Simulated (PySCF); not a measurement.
# C12H11BO: results and run times by method

C12H11BO (SMILES OB(c1ccccc1)c1ccccc1) has 25 atoms, and is taken here as neutral and with spin multiplicity 1. An NMR calculation at the PBE0/pcSseg-1 level (293 basis functions) finished in 46 s in PySCF, on 2 threads of an Intel Xeon 6975P-C (Granite Rapids). Every run below took under a minute.

Neighbour distances include: B–O 1.36 Å, C–C 1.39 to 1.41 Å, B–C 1.57 Å, O–H 0.96 Å. NMR calculations, run with PySCF 2.14.0 (with in-house routines). Settings: pcSseg-1 (293 functions); density fitting. Hardware for each run: 2 threads of an Intel Xeon 6975P-C (Granite Rapids).
- PBE: 47 s; mean C shielding 44.2 ppm, mean H shielding 23.75 ppm, HOMO–LUMO gap 4.07 eV
- PBE0 (also field gradients): 46 s; mean C shielding 46.3 ppm, mean H shielding 23.72 ppm, HOMO–LUMO gap 5.88 eV

No ratio is drawn from the two times, since the runs differ in settings.

Each time is the wall time of a single run on a host shared with other jobs, which makes it rough. The results hold for the settings shown, and need not be converged.
